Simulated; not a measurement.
C4H6S3 at 8 levels of theory: results, times and hardware

C4H6S3 has 13 atoms, and is taken here with a charge of +1 and with spin multiplicity 2. A run at the CCSD(T)/def2-TZVPP level (334 basis functions) finished in 38 s, on one NVIDIA H100 GPU and 2 threads of an AMD EPYC 7R13 (Zen 3). Every run below took under a minute.

Neighbour distances: C–S 1.64 to 1.81 Å, C–C 1.51 Å, C–H 1.09 to 1.10 Å. Single points, run with an electronic-structure code. Settings: unrestricted. Hardware for each run: one NVIDIA H100 GPU and 2 threads of an AMD EPYC 7R13 (Zen 3).

Method     Basis                       Energy (hartree)  Correlation energy (hartree)  Wall time  Notes
PBE-D4     def2-TZVPP (334 functions)  −1349.71249       –                             10 s
r²SCAN-D4  def2-TZVPP (334 functions)  −1350.24259       –                             8.5 s
B3LYP-D4   def2-TZVPP (334 functions)  −1350.48042       –                             9.0 s
PBE0-D4    def2-TZVPP (334 functions)  −1349.81853       –                             5.5 s
ωB97M-V    def2-TZVPP (334 functions)  −1350.26801       –                             13 s
B2PLYP     def2-TZVPP (334 functions)  −1349.88088       –                             7.0 s      19 frozen orbitals
MP2        def2-QZVPP (618 functions)  −1348.63477       −1.22414                      18 s       19 frozen orbitals
CCSD(T)    def2-TZVPP (334 functions)  −1348.63817       −1.26778                      38 s       19 frozen orbitals

No ratio to PBE-D4/def2-TZVPP is drawn for the higher levels, because of different settings or searches for a lower state.

The CCSD(T)/def2-TZVPP run was launched with:
    dft run in.yaml --threads 2 --pin off --events-out ev --progress --plain --max-ram 31744MiB --backend cuda --devices 0, --max-vram 18GiB

Times are wall-clock times, each measured once on a host shared with other jobs, which makes it rough. Other jobs may have used the GPU too. The times of the program are those of a development build of December 2026. Unless noted, its times include a search for a lower state from other starts. The results hold for the settings shown, and need not be converged.
